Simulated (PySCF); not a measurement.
# How long does PBE0 take for C6H18Si4?

C6H18Si4 (SMILES C=CC[SiH2][Si]([SiH3])([SiH3])C1CC1) has 28 atoms, and is taken here as neutral and with spin multiplicity 1. An NMR calculation at the PBE0/pcSseg-1 level (288 basis functions) finished in 1.7 min in PySCF, on 1 thread of an Arm Neoverse V2. Every run below took under five minutes.

Neighbour distances include: Si–Si 2.34 to 2.35 Å, Si–C 1.88 to 1.90 Å, C–C 1.34 to 1.51 Å, Si–H 1.49 to 1.50 Å. NMR calculations, run with PySCF 2.14.0 (with in-house routines). Settings: pcSseg-1 (288 functions); density fitting. Hardware for each run: 1 thread of an Arm Neoverse V2.
- PBE: 1.7 min; mean C shielding 131.2 ppm, mean H shielding 28.30 ppm, HOMO–LUMO gap 4.89 eV
- PBE0 (also field gradients): 1.7 min; mean C shielding 136.2 ppm, mean H shielding 28.44 ppm, HOMO–LUMO gap 6.76 eV

No cost ratio is given, since the runs differ in settings.

Each time is the wall time of a single run on a shared host, where other jobs can slow it. Results belong to these settings; their convergence is not shown here.
